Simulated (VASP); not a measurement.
# The cost of calculations on Be2Y2Te3S2

The system is a crystal of composition Be2Y2Te3S2. A run at the r²SCAN level (9 atoms, 8×8×8 k mesh) finished in 76 min in VASP, with 1 MPI rank on an Intel Xeon.

Cell: 9 atoms, space group I4/mmm, edges of 7.962 Å, angles of 138.9°, 138.9° and 59.5°, 23.95 Å³ per atom. Single points with forces and stress, run with VASP 6.6.1. Settings: an 8×8×8 k mesh; no spin polarisation. Hardware for each run: 1 MPI rank on an Intel Xeon.
- PBE (plane waves to 600 eV with PAW (Be, S, Te, Y_sv)): 18 min; no gap, pressure 0.0 GPa, largest force 0.004 eV/Å
- r²SCAN (plane waves to 660 eV with PAW (Be, S, Te, Y_sv)): 76 min; no gap, pressure 0.1 GPa, largest force 0.146 eV/Å

No cost ratio is given, since the runs differ in settings. The time of r²SCAN includes a first step with PBE, which took 22 min.

Each step of the r²SCAN run was launched with `mpirun -np 1 vasp_std > vasp.out`.

Times are wall-clock times, each measured once on a host shared with other jobs, which makes it rough. The results hold for the settings shown, and need not be converged.
